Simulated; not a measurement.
# How long does r²SCAN take for CH5AlCl2Si?

CH5AlCl2Si has 10 atoms, and is taken here as neutral and with spin multiplicity 1. A run at the r²SCAN-D4/def2-SVP level (111 basis functions) finished in 2.0 s, on 2 threads of an Arm Neoverse V2. Every run below took under ten seconds.

Neighbour distances include: Al–Cl 2.05 to 2.08 Å, Al–Si 2.85 Å, Si–C 1.77 Å, Al–C 1.94 Å. No bond of normal length joins its 5 pieces, which come within 0.82 Å. Single points, computed with an electronic-structure code. Each run used 2 threads of an Arm Neoverse V2.

| Method | Basis | Energy (hartree) | Wall time | Notes |
| --- | --- | --- | --- | --- |
| r²SCAN-D4 | def2-SVP (111 functions) | −1492.82511 | 2.0 s | no search from other starts |
| HF | STO-3G (46 functions) | −1474.06075 | 0.18 s |  |

No cost ratio is given, since the runs differ in settings.

The r²SCAN-D4/def2-SVP run was launched with `dft run input.yaml --threads 2 --pin off --max-ram 4350MiB --events-out events.jsonl --progress --plain --runs-dir runs`.

Times are wall-clock times, each measured once on a shared host, where other jobs can slow it. The program was a development build of December 2026, and later builds may differ in speed. Unless noted, its times include a search for a lower state from other starts. Results belong to these settings; their convergence is not shown here.
